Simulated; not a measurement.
AlSiNH3 at 2 levels of theory: results, times and hardware

AlSiNH3 (SMILES [NH2][Al+][SiH]) has 6 atoms, and is taken here with a charge of +1 and with spin multiplicity 1. A run at the r²SCAN-D4/def2-SVP level (65 basis functions) finished in 4.5 s, on 1 thread of an AMD EPYC (Zen 3). Every run below took under ten seconds.

Neighbour distances: Al–Si 2.42 Å, Al–N 1.76 Å, Si–H 1.53 Å, N–H 1.02 Å. Single points, run with an electronic-structure code. Each one ran with 1 thread of an AMD EPYC (Zen 3).

Method     Basis                    Energy (hartree)  HOMO–LUMO gap (eV)  Wall time  Notes
r²SCAN-D4  def2-SVP (65 functions)  −587.87061        1.74                4.5 s      no search from other starts
HF         STO-3G (26 functions)    −579.92674        –                   0.81 s

No ratio is drawn from the two times, since the runs differ in settings.

The r²SCAN-D4/def2-SVP run was launched with:
    dft run input.yaml --threads 1 --pin off --max-ram 2610MiB --events-out events.jsonl --progress --plain --runs-dir runs

Each time is the wall time of a single run on a shared host, where other jobs can slow it. The times of the program are those of a development build of December 2026. Unless noted, its times include a search for a lower state from other starts. Results belong to these settings; their convergence is not shown here.
